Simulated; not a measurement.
What PBE and CCSD(T) cost for AlSiH4S

AlSiH4S has 7 atoms, and is taken here with a charge of +1 and with spin multiplicity 1. A run at the CCSD(T)/def2-TZVPP level (182 basis functions) needed 23 s, on 2 threads of an Arm Neoverse V2.

Neighbour distances include: Si–S 2.31 Å, Al–S 2.39 Å, Al–Si 2.35 Å, S–H 1.35 Å. Single points, run with an electronic-structure code. Settings: def2-TZVPP (182 functions). Each run used 2 threads of an Arm Neoverse V2.

Method     Energy (hartree)  Correlation energy (hartree)  HOMO–LUMO gap (eV)  Wall time  Notes
PBE-D4     −931.82804        –                             –                   2.1 s
r²SCAN-D4  −932.20219        –                             –                   4.8 s
B3LYP-D4   −932.35445        –                             –                   2.6 s
PBE0-D4    −931.91200        –                             5.06                2.8 s
ωB97M-V    −932.21374        –                             –                   9.5 s
CCSD(T)    −930.92217        −0.42253                      –                   23 s       15 frozen orbitals

At the same numerical settings on the same kind of machine, r²SCAN-D4 took about 2.3 times as long as PBE-D4, ωB97M-V about 4.6 times and CCSD(T) about 11 times.

The CCSD(T) run was launched with:
    dft run in.yaml --threads 2 --pin off --events-out ev --progress --plain --max-ram 4352MiB

Each time is the wall time of a single run on a shared host, where other jobs can slow it. The program was a development build of December 2026, and later builds may differ in speed. Unless noted, its times include a search for a lower state from other starts. The results hold for the settings shown, and need not be converged.
